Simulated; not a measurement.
# C2H8AlSi: results and run times by method

C2H8AlSi (SMILES [CH3][Al+][CH2][SiH3]) has 12 atoms, and is taken here with a charge of +1 and with spin multiplicity 1. A run at the CCSD(T)/def2-SVP level (104 basis functions) took 4.8 s, on 2 threads of an Arm Neoverse V1. Every run below took under ten seconds.

Neighbour distances: Si–C 1.94 Å, Al–C 1.91 to 1.92 Å, Si–H 1.50 Å, C–H 1.11 Å. Single points, run with an electronic-structure code. Each run used 2 threads of an Arm Neoverse V1.
- PBE0 (def2-TZVPD, 232 functions; also forces): 8.1 s; energy −612.39028 hartree, HOMO–LUMO gap 6.80 eV
- MP2 (def2-TZVPP, 258 functions; 12 frozen orbitals): 4.8 s; energy −611.59034 hartree, correlation energy −0.53633 hartree
- CCSD(T) (def2-SVP, 104 functions; 12 frozen orbitals): 4.8 s; energy −611.28938 hartree, correlation energy −0.50951 hartree

No ratio to PBE0/def2-TZVPD is drawn for MP2/def2-TZVPP or CCSD(T)/def2-SVP, since the runs differ in settings.

Another geometry was used too. Neighbour distances: Si–C 1.98 Å, Al–C 1.95 to 1.96 Å, Si–H 1.46 to 1.47 Å, C–H 1.10 Å. Single point, computed with an electronic-structure code. Settings: def2-SVP (104 functions); no search from other starts. r²SCAN-D4 took 1.9 s on 2 threads of an Arm Neoverse V1. Result: energy −612.34641 hartree.

The CCSD(T)/def2-SVP run was launched with `dft run input.yaml --threads 2 --pin off --max-ram 4350MiB --events-out events.jsonl --progress --plain --runs-dir runs`.

Times are wall-clock times, each measured once on a host shared with other jobs, which makes it rough. The times of the program are those of a development build of December 2026. Unless noted, its times include a search for a lower state from other starts. The results hold for the settings shown, and need not be converged.
